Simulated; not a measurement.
# How long does HSE06 take for BeZn16Sn15P32?

The system is a supercell of composition BeZn16Sn15P32. A run at the HSE06 level (64 atoms, 1×1×1 shifted k mesh) needed 28 s, on one NVIDIA GB200 GPU and 8 threads of an Arm Neoverse V2.

Cell: 64 atoms, edges of 11.244, 11.244 and 11.281 Å, angles of 90°, 22.28 Å³ per atom. Single points with forces, populations and analysis of states, computed with an electronic-structure code. Settings: a 1×1×1 shifted k mesh; no spin polarisation; symmetry off. Each run used one NVIDIA GB200 GPU and 8 threads of an Arm Neoverse V2.

| Method | Basis | Gap (eV) | Largest force (eV/Å) | Wall time |
| --- | --- | --- | --- | --- |
| r²SCAN | PAW, 500 eV | 0.05 | 0.161 | 5.3 s |
| HSE06 | PAW, 420 eV | – | 0.410 | 28 s |

No cost ratio is given, since the runs differ in settings. At one k point in this cell, the results of HSE06 may be off.

The HSE06 run was launched with `dft run in.yaml --threads 8 --pin off --max-ram 118750MiB --runs-dir r --events-out ev --progress --plain --backend cuda --devices 0, --max-vram 170GiB`.

Each time is the wall time of a single run on a host shared with other jobs, which makes it rough. Other jobs may have used the GPU too. The times of the program are those of a development build of December 2026. Gaps lie between the cell's highest filled and lowest empty level on the k mesh. The results hold for the settings shown, and need not be converged.
